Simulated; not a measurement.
The cost of calculations on CH3O2Se

CH3O2Se has 7 atoms, and is taken here with a charge of +1 and with spin multiplicity 1. A geometry optimisation at the PBE0/def2-SVP level (89 basis functions) took 22 s, on 2 threads of an AMD EPYC 7B13 (Zen 3).

Neighbour distances at the start: C–Se 1.83 Å, C–O 1.29 Å, Se–H 1.45 Å, O–H 0.98 to 0.99 Å. Geometry optimisation, run with an electronic-structure code. Settings: def2-SVP (89 functions). PBE0 took 22 s on 2 threads of an AMD EPYC 7B13 (Zen 3). Result: energy −2590.66770 hartree.

Neighbour distances at the start: C–Se 1.83 Å, C–O 1.29 Å, Se–H 1.45 Å, O–H 0.98 to 0.99 Å. Geometry optimisation, computed with an electronic-structure code. Settings: def2-mTZVP (112 functions); unrestricted. BHLYP took 72 s on 2 threads of an Intel Xeon 6975P-C (Granite Rapids). Result: energy −2591.56215 hartree.

The PBE0/def2-SVP run was launched with:
    dft run input.yaml --threads 2 --pin off --max-ram 3072MiB --backend cpu --events-out ev --progress --plain --runs-dir out

Times are wall-clock times, each measured once on a shared host, where other jobs can slow it. The program was a development build of December 2026, and later builds may differ in speed. Unless noted, its times include a search for a lower state from other starts. The results hold for the settings shown, and need not be converged.
